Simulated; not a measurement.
# How long does CCSD(T) take for CH4AlGe?

CH4AlGe (SMILES [CH3][Al][GeH]) has 7 atoms, and is taken here as neutral and with spin multiplicity 2. A run at the CCSD(T)/def2-SVP level (84 basis functions) finished in 36 s, on 1 thread of an AMD EPYC (Zen 3). Every run below took under a minute.

Neighbour distances: Al–Ge 2.38 Å, Al–C 1.97 Å, Ge–H 1.72 Å, C–H 1.10 Å. Single points, computed with an electronic-structure code. Settings: unrestricted. Each one ran with 1 thread of an AMD EPYC (Zen 3).

| Method | Basis | Energy (hartree) | Correlation energy (hartree) | Dipole (D) | Wall time | Notes |
| --- | --- | --- | --- | --- | --- | --- |
| PBE0 | def2-TZVPD (170 functions) | −2359.50079 | – | 2.47 | 30 s | also forces |
| MP2 | def2-TZVPP (177 functions) | −2357.94170 | −0.48001 | – | 39 s | 15 frozen orbitals |
| CCSD(T) | def2-SVP (84 functions) | −2357.52783 | −0.45976 | – | 36 s | 15 frozen orbitals |

No ratio to PBE0/def2-TZVPD is drawn for MP2/def2-TZVPP or CCSD(T)/def2-SVP, since the runs differ in settings.

Another geometry was used too. Neighbour distances: Al–Ge 2.36 Å, Al–C 2.02 Å, Ge–H 1.66 Å, C–H 1.10 Å. Single point, run with an electronic-structure code. Settings: def2-SVP (84 functions); unrestricted; no search from other starts. r²SCAN-D4 took 8.4 s on 1 thread of an AMD EPYC (Zen 3). Result: energy −2359.47354 hartree.

The CCSD(T)/def2-SVP run was launched with `dft run input.yaml --threads 1 --pin off --max-ram 2610MiB --events-out events.jsonl --progress --plain --runs-dir runs`.

Each time is the wall time of a single run on a shared host, where other jobs can slow it. The times of the program are those of a development build of December 2026. Unless noted, its times include a search for a lower state from other starts. The results hold for the settings shown, and need not be converged.
